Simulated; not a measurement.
# What PBE and PBE0 cost for CH5SSbSi

CH5SSbSi has 9 atoms, and is taken here as neutral and with spin multiplicity 1. A geometry optimisation at the PBE0-D4/def2-SVP level (101 basis functions) took 44 s, on 2 threads of an Intel Xeon Platinum 8259CL (Cascade Lake).

Neighbour distances at the start include: Sb–S 2.55 Å, C–Sb 2.19 Å, C–S 1.77 Å, Si–C 1.81 Å. Geometry optimisations, computed with an electronic-structure code. Settings: def2-SVP (101 functions); core potential.

| Method | Energy (hartree) | Dipole (D) | Wall time | Hardware |
| --- | --- | --- | --- | --- |
| PBE-D4 | −968.41018 | 1.94 | 7.3 s | 2 threads, Intel Xeon Platinum 8581C (Emerald Rapids) |
| PBE0-D4 | −968.48769 | 2.07 | 44 s | 2 threads, Intel Xeon Platinum 8259CL (Cascade Lake) |

No ratio is drawn from the two times, since the runs differ in hardware.

The PBE0-D4 run was launched with `dft run input.yaml --threads 2 --pin off --max-ram 3072MiB --backend cpu --events-out ev --progress --plain --runs-dir out`.

Times are wall-clock times, each measured once on a shared host, where other jobs can slow it. The program was a development build of December 2026, and later builds may differ in speed. Unless noted, its times include a search for a lower state from other starts. The results hold for the settings shown, and need not be converged.
